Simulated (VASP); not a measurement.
# How long does r²SCAN take for NaCeS2?

The system is a crystal of composition NaCeS2. A run at the r²SCAN+U level (4 atoms, 5×5×4 k mesh) finished in 18 min in VASP, with 1 MPI rank on an AMD EPYC (Zen 5).

Cell: 4 atoms, space group P4/mmm, edges of 4.085, 4.085 and 5.597 Å, angles of 90°, 23.35 Å³ per atom. Single points with forces, stress and populations, computed with VASP 6.6.1. Settings: spin-polarised.
- PBE+U (plane waves to 500 eV with PAW (Ce, Na_pv, S); 6×6×4 mesh; U = 5 eV on Ce; also fields on a grid): 3.0 min with 1 MPI rank on an Intel Xeon Platinum 8488C (Sapphire Rapids); no gap, pressure 1.5 GPa, net moment 0.94 μB
- r²SCAN+U (plane waves to 800 eV with PAW (Ce, Na_pv, S); 5×5×4 mesh; U = 2.5 eV on Ce): 18 min with 1 MPI rank on an AMD EPYC (Zen 5); no gap, pressure 0.9 GPa, net moment 0.93 μB

No ratio is drawn from the two times, since the runs differ in hardware and settings. The time of r²SCAN+U includes a first step with PBE, which took 10 min.

Each step of the r²SCAN+U run was launched with `mpirun -np 1 vasp_std > vasp.out`.

Each time is the wall time of a single run on a host shared with other jobs, which makes it rough. Some runs may not have reached the lowest state. The results hold for the settings shown, and need not be converged.
